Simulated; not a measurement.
# SiH2TeO2 at 2 levels of theory: results, times and hardware

SiH2TeO2 (SMILES O[SiH]1O[Te]1) has 6 atoms, and is taken here as neutral and with spin multiplicity 1. A run at the r²SCAN-D4/def2-SVP level (82 basis functions) finished in 1.1 s, on 2 threads of an Arm Neoverse V2.

Neighbour distances include: Si–Te 2.51 Å, Te–O 2.20 Å, Si–O 1.57 to 1.61 Å, Si–H 1.44 Å. Single points, run with an electronic-structure code. Each one ran with 2 threads of an Arm Neoverse V2.
- r²SCAN-D4 (def2-SVP, 82 functions; no search from other starts; core potential): 1.1 s; energy −708.99614 hartree
- HF (STO-3G, 48 functions): 0.30 s; energy −6981.54661 hartree

No cost ratio is given, since the runs differ in settings.

The r²SCAN-D4/def2-SVP run was launched with `dft run input.yaml --threads 2 --pin off --max-ram 4350MiB --events-out events.jsonl --progress --plain --runs-dir runs`.

Each time is the wall time of a single run on a host shared with other jobs, which makes it rough. The program was a development build of December 2026, and later builds may differ in speed. Unless noted, its times include a search for a lower state from other starts. The results hold for the settings shown, and need not be converged.
